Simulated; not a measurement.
# C6H10Si: results and run times by method

C6H10Si has 17 atoms, and is taken here with a charge of −1 and with spin multiplicity 2. A run at the PBE-QIDH/def2-TZVPD level (355 basis functions) finished in 3.0 min, on 4 threads of an Intel Xeon at 2.5 GHz, building on an earlier run.

Neighbour distances: Si–C 1.88 Å, C–C 1.34 Å, Si–H 1.49 Å, C–H 1.10 Å. Single points, computed with an electronic-structure code. Settings: def2-TZVPD (355 functions); unrestricted; no search from other starts. Each one ran with 4 threads of an Intel Xeon at 2.5 GHz.
- PBE-D4: 40 s; energy −523.69672 hartree
- PBE-QIDH (11 frozen orbitals; started from an earlier run): 3.0 min; energy −523.58718 hartree

No ratio is drawn from the two times, since the runs differ in settings. The highest filled level lies above zero in at least one run, where the extra charge is then held only by the finite basis.

The PBE-QIDH run was launched with `dft run in.yaml --threads 4 --pin off --events-out ev --progress --plain --max-ram 4787MiB`.

Times are wall-clock times, each measured once on a host shared with other jobs, which makes it rough. The program was a development build of December 2026, and later builds may differ in speed. Results belong to these settings; their convergence is not shown here.
